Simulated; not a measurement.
# What HF and r²SCAN cost for C2H8BClO

C2H8BClO (SMILES CC[OH+][BH2-]Cl) has 13 atoms, and is taken here as neutral and with spin multiplicity 1. A run at the r²SCAN-D4/def2-SVP level (114 basis functions) finished in 2.3 s, on 2 threads of an Arm Neoverse V1.

Neighbour distances include: B–Cl 1.85 Å, C–O 1.44 Å, B–O 1.62 Å, C–C 1.52 Å. Single points, computed with an electronic-structure code. Each run used 2 threads of an Arm Neoverse V1.
- r²SCAN-D4 (def2-SVP, 114 functions; no search from other starts): 2.3 s; energy −640.91188 hartree, HOMO–LUMO gap 6.58 eV
- HF (STO-3G, 37 functions): 0.18 s; energy −632.33043 hartree

No ratio is drawn from the two times, since the runs differ in settings.

The r²SCAN-D4/def2-SVP run was launched with `dft run input.yaml --threads 2 --pin off --max-ram 5220MiB --events-out events.jsonl --progress --plain --runs-dir runs`.

Times are wall-clock times, each measured once on a host shared with other jobs, which makes it rough. The program was a development build of December 2026, and later builds may differ in speed. Unless noted, its times include a search for a lower state from other starts. Results belong to these settings; their convergence is not shown here.
